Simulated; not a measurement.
# Timings for EuAuP: PBEsol and r²SCAN

The system is a periodic cell of composition EuAuP. A run at the r²SCAN level (24 atoms, 3×3×3 k mesh) took 65 s, on 8 threads of an Intel Xeon Platinum 8259CL (Cascade Lake).

Cell: 24 atoms, space group P6_3/mmc, edges of 8.093, 8.489 and 8.489 Å, angles of 120°, 90° and 90°, 21.05 Å³ per atom. Single point with forces, stress and populations, run with an electronic-structure code. Settings: plane waves to 420 eV with PAW; a 3×3×3 k mesh; spin-polarised. PBEsol took 38 s on 8 threads of an Arm Neoverse V1. Result: no gap, pressure 0.0 GPa, net moment 56.12 μB.

Another cell: 24 atoms, space group P6_3/mmc, edges of 8.292, 8.582 and 8.582 Å, angles of 120°, 90° and 90°, 22.03 Å³ per atom. Single point with forces, stress and populations, run with an electronic-structure code. Settings: plane waves to 500 eV with PAW; a 3×3×3 k mesh; spin-polarised. r²SCAN took 65 s on 8 threads of an Intel Xeon Platinum 8259CL (Cascade Lake). Result: no gap, pressure 0.0 GPa, net moment 56.32 μB.

The r²SCAN run was launched with `dft run input.yaml --threads 8 --pin off --max-ram 14336MiB --backend cpu --events-out ev --progress --plain --runs-dir out`.

Times are wall-clock times, each measured once on a shared host, where other jobs can slow it. The times of the program are those of a development build of December 2026. Some runs may not have reached the lowest state. Results belong to these settings; their convergence is not shown here.
